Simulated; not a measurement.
# What BHLYP and PBE0 cost for GeH5SO2F

GeH5SO2F has 10 atoms, and is taken here as neutral and with spin multiplicity 1. A geometry optimisation at the PBE0/def2-SVP level (117 basis functions) took 20 s, on 4 threads of an Arm Neoverse V1. Every run below took under a minute.

Neighbour distances at the start include: Ge–F 1.72 Å, Ge–O 1.74 to 1.75 Å, Ge–H 1.54 Å, S–H 1.34 to 1.37 Å. No bond of normal length joins GeH3O2F and H2S, which come within 1.87 Å. Geometry optimisation, computed with an electronic-structure code. Settings: def2-SVP (117 functions). BHLYP-D4 took 36 s on 4 threads of an Arm Neoverse V2. Result: energy −2727.86310 hartree, dipole 2.12 D.

Neighbour distances at the start include: Ge–F 1.71 Å, Ge–O 1.76 to 1.77 Å, Ge–H 1.52 Å, S–H 1.35 to 1.38 Å. No bond of normal length joins GeH3O2F and H2S, which come within 2.13 Å. Geometry optimisation, computed with an electronic-structure code. Settings: def2-SVP (117 functions). PBE0 took 20 s on 4 threads of an Arm Neoverse V1. Result: energy −2727.33509 hartree, dipole 2.26 D.

The PBE0 run was launched with `dft run input.yaml --threads 4 --pin off --max-ram 5120MiB --backend cpu --events-out ev --progress --plain --runs-dir out`.

Each time is the wall time of a single run on a host shared with other jobs, which makes it rough. The times of the program are those of a development build of December 2026. Unless noted, its times include a search for a lower state from other starts. The results hold for the settings shown, and need not be converged.
